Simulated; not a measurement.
The cost of calculations on C12H10N2NbO2

C12H10N2NbO2 has 27 atoms, and is taken here with a charge of −1 and with spin multiplicity 3, which need not be its ground state. A run at the PBE0-D4/def2-TZVP level (596 basis functions) took 17 s, on one NVIDIA H100 GPU and 2 threads of an AMD EPYC 7R13 (Zen 3). Every run below took under a minute.

Neighbour distances include: Nb–N 2.05 Å, Nb–C 2.39 to 2.48 Å, C–O 1.19 Å, C–N 1.21 Å. Single points, run with an electronic-structure code. Settings: def2-TZVP (596 functions); unrestricted; no search from other starts; density fitting; core potential. Each run used one NVIDIA H100 GPU and 2 threads of an AMD EPYC 7R13 (Zen 3).

Method   Energy (hartree)  Wall time  Notes
PBE-D4   −779.84962        15 s       started from an earlier run
LC-ωPBE  −780.14226        23 s       started from an earlier run
PBE0-D4  −779.83348        17 s

No ratio to PBE-D4 is drawn for LC-ωPBE or PBE0-D4, because of different settings or a start from an earlier run. The highest filled level lies above zero in at least one run, where the extra charge is then held only by the finite basis.

The PBE0-D4 run was launched with:
    dft run in.yaml --threads 2 --pin off --events-out ev --progress --plain --max-ram 32768MiB --backend cuda --devices 0, --max-vram 18GiB

Each time is the wall time of a single run on a host shared with other jobs, which makes it rough. Other jobs may have used the GPU too. The times of the program are those of a development build of December 2026. Results belong to these settings; their convergence is not shown here.
